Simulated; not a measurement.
# Si2Te: results and run times by method

Si2Te has 3 atoms, and is taken here as neutral and with spin multiplicity 3, which need not be its ground state. A run at the CCSD(T)/def2-TZVPP level (134 basis functions) needed 6.5 s, on one NVIDIA H100 GPU and 2 threads of an AMD EPYC 7R13 (Zen 3), building on an earlier run. Every run below took under a minute.

Neighbour distances: Si–Te 2.56 Å, Si–Si 2.27 Å. Single points, run with an electronic-structure code. Settings: unrestricted; no search from other starts.

| Method | Basis | Energy (hartree) | Correlation energy (hartree) | Wall time | Hardware | Notes |
| --- | --- | --- | --- | --- | --- | --- |
| PBE-D4 | def2-TZVP (124 functions) | −846.69542 | – | 2.1 s | 2 threads, AMD EPYC 7R13 (Zen 3) | core potential; started from an earlier run |
| revPBE-D4 | def2-TZVP (124 functions) | −846.92663 | – | 2.1 s | 2 threads, AMD EPYC 7R13 (Zen 3) | core potential; started from an earlier run |
| r²SCAN-D4 | def2-TZVP (124 functions) | −847.03331 | – | 5.5 s | 2 threads, AMD EPYC 7R13 (Zen 3) | core potential; started from an earlier run |
| HF | STO-3G (45 functions) | −7118.26459 | – | 0.91 s | 2 threads, AMD EPYC 7R13 (Zen 3) |  |
| B3LYP-D4 | def2-TZVP (124 functions) | −847.10847 | – | 3.1 s | 2 threads, AMD EPYC 7R13 (Zen 3) | core potential; started from an earlier run |
| HSE06-D4 | def2-TZVP (124 functions) | −846.74074 | – | 3.3 s | 2 threads, AMD EPYC 7R13 (Zen 3) | core potential; started from an earlier run |
| ωB97X-V | def2-TZVP (124 functions) | −846.84611 | – | 18 s | 2 threads, AMD EPYC 7R13 (Zen 3) | core potential; started from an earlier run |
| MP2 | def2-TZVP (124 functions) | −845.47251 | −0.64041 | 2.6 s | 2 threads, AMD EPYC 7R13 (Zen 3) | 14 frozen orbitals; core potential; started from an earlier run |
| RPA@PBE | def2-TZVP (124 functions) | −845.70806 | −0.91522 | 3.5 s | 2 threads, AMD EPYC 7R13 (Zen 3) | 14 frozen orbitals; core potential; started from an earlier run |
| CCSD(T) | def2-TZVPP (134 functions) | −845.49799 | −0.66572 | 6.5 s | 1 × NVIDIA H100 + 2 threads, AMD EPYC 7R13 (Zen 3) | 14 frozen orbitals; core potential; started from an earlier run |

No ratio to PBE-D4/def2-TZVP is drawn for the higher levels, because of different hardware or settings or a start from an earlier run.

The CCSD(T)/def2-TZVPP run was launched with `dft run in.yaml --threads 2 --pin off --events-out ev --progress --plain --max-ram 32768MiB --backend cuda --devices 0, --max-vram 18GiB`.

Times are wall-clock times, each measured once on a host shared with other jobs, which makes it rough. Other jobs may have used the GPU too. The times of the program are those of a development build of December 2026. The results hold for the settings shown, and need not be converged.
